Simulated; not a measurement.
# C4H9BeCl at 2 levels of theory: results, times and hardware

C4H9BeCl has 15 atoms, and is taken here as neutral and with spin multiplicity 1. A run at the r²SCAN-D4/def2-SVP level (128 basis functions) finished in 3.0 s, on 2 threads of an Arm Neoverse V1. Every run below took under ten seconds.

Neighbour distances include: C–Cl 1.85 Å, Be–Cl 1.96 Å, C–C 1.51 to 1.53 Å, Be–C 1.72 Å. Single points, run with an electronic-structure code. Each one ran with 2 threads of an Arm Neoverse V1.

| Method | Basis | Energy (hartree) | Wall time | Notes |
| --- | --- | --- | --- | --- |
| r²SCAN-D4 | def2-SVP (128 functions) | −632.35544 | 3.0 s | no search from other starts |
| HF | STO-3G (43 functions) | −623.89702 | 0.24 s |  |

No cost ratio is given, since the runs differ in settings.

The r²SCAN-D4/def2-SVP run was launched with `dft run input.yaml --threads 2 --pin off --max-ram 4350MiB --events-out events.jsonl --progress --plain --runs-dir runs`.

Times are wall-clock times, each measured once on a shared host, where other jobs can slow it. The times of the program are those of a development build of December 2026. Unless noted, its times include a search for a lower state from other starts. The results hold for the settings shown, and need not be converged.
